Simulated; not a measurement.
# Timings for C3H9Li3: PBE, PBE0 and more

C3H9Li3 has 15 atoms, and is taken here with a charge of +1 and with spin multiplicity 2. A run at the PBE0-D4/def2-TZVP level (189 basis functions) finished in 4.2 s, on 4 threads of an Arm Neoverse V1, building on an earlier run. Every run below took under ten seconds.

Neighbour distances: Li–C 2.05 to 2.08 Å, Li–Li 2.63 Å, C–H 1.12 Å. Single points, run with an electronic-structure code. Settings: def2-TZVP (189 functions); unrestricted; no search from other starts; started from an earlier run. Each run used 4 threads of an Arm Neoverse V1.
- PBE-D4: 2.8 s; energy −141.83095 hartree
- r²SCAN-D4: 6.5 s; energy −141.97748 hartree
- PBE0-D4: 4.2 s; energy −141.85095 hartree

No ratio to PBE-D4 is drawn for r²SCAN-D4 or PBE0-D4, because of a start from an earlier run.

The PBE0-D4 run was launched with `dft run in.yaml --threads 4 --pin off --events-out ev --progress --plain --max-ram 3916MiB`.

Each time is the wall time of a single run on a host shared with other jobs, which makes it rough. The times of the program are those of a development build of December 2026. The results hold for the settings shown, and need not be converged.
